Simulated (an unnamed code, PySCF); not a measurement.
# What BP86 cost for C2H5F

C2H5F (SMILES CC[F+]) has 8 atoms, and is taken here with a charge of +1 and with spin multiplicity 2.

Neighbour distances: C–F 1.30 Å, C–C 1.45 Å, C–H 1.10 to 1.17 Å. Single points, run with PySCF 2.14.0 (with in-house routines). Settings: unrestricted; density fitting.

| Method | Basis | Energy (hartree) | Wall time | Hardware |
| --- | --- | --- | --- | --- |
| BP86-D3(BJ) | def2-TZVP (123 functions) | −178.72415 | 9.2 s | 1 thread, Arm Neoverse N1 |
| TPSS-D3(BJ) | def2-TZVP (123 functions) | −178.74790 | 26 s | 1 thread, Arm Neoverse N1 |
| HF | def2-TZVP (123 functions) | −177.74015 | 1.3 s | 1 thread, Arm Neoverse N1 |
| HSE06 | ma-def2-TZVP (135 functions) | −178.53539 | 8.5 s | 1 thread, Arm Neoverse V1 |
| PBE0-D3(BJ) | def2-TZVP (123 functions) | −178.52208 | 6.6 s | 1 thread, Arm Neoverse N1 |
| PBE0-D3(BJ) | jun-cc-pV(T+d)Z (187 functions) | −178.51706 | 7.2 s | 1 thread, Arm Neoverse V1 |

On like hardware and at like settings, PBE0-D3(BJ)/def2-TZVP took about 0.72 times as long as BP86-D3(BJ)/def2-TZVP. A ratio under one can come from fewer iterations or a quieter host. No ratio to BP86-D3(BJ)/def2-TZVP is drawn for TPSS-D3(BJ)/def2-TZVP, HSE06/ma-def2-TZVP or PBE0-D3(BJ)/jun-cc-pV(T+d)Z, since the runs differ in hardware or settings.

Another geometry was used too. Neighbour distances: C–F 1.39 Å, C–C 1.50 Å, C–H 1.09 Å. Single point, run with the unnamed code. Settings: aug-cc-pVDZ (114 functions); unrestricted; density fitting; MP2 (3 frozen orbitals). Result: energy −178.11813 hartree, correlation energy −0.45620 hartree.

The MP2/aug-cc-pVDZ run was launched with `dft run job.yaml --threads 1 --pin off --max-ram 3480MiB --events-out events.jsonl --progress --plain --runs-dir runs`.

Each time is the wall time of a single run on a host shared with other jobs, which makes it rough. The unnamed code was a development build of December 2026. Results belong to these settings; their convergence is not shown here.
